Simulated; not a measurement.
# How long does r²SCAN take for Fe3Pt2?

The system is a crystal of composition Fe3Pt2. A run at the r²SCAN level (5 atoms, 12×12×12 k mesh) needed 50 s, on 4 threads of an AMD EPYC 9R45 (Zen 5).

Cell: 5 atoms, space group R-3m, edges of 5.009 Å, angles of 50.6°, 13.82 Å³ per atom. Single points with forces, stress, bands on a path, DOS, Bader charges, populations and fields on a grid, computed with an electronic-structure code. Settings: a 12×12×12 k mesh; spin-polarised. Each one ran with 4 threads of an AMD EPYC 9R45 (Zen 5).

| Method | Basis | Gap (eV) | Pressure (GPa) | Largest force (eV/Å) | Net moment (μB) | Wall time | Notes |
| --- | --- | --- | --- | --- | --- | --- | --- |
| PBE | PAW, 420 eV | none | 0.0 | 0.007 | 9.44 | 21 s | started from an earlier run |
| r²SCAN | PAW, 500 eV | none | −2.6 | 0.267 | 9.85 | 50 s |  |

No cost ratio is given, since the runs differ in settings.

The r²SCAN run was launched with `dft run input.yaml --threads 4 --pin off --max-ram 8192MiB --backend cpu --events-out ev --progress --plain --runs-dir out`.

Each time is the wall time of a single run on a shared host, where other jobs can slow it. The times of the program are those of a development build of December 2026. With spin, its times can include a search for a lower state. Some runs may not have reached the lowest state. Results belong to these settings; their convergence is not shown here.
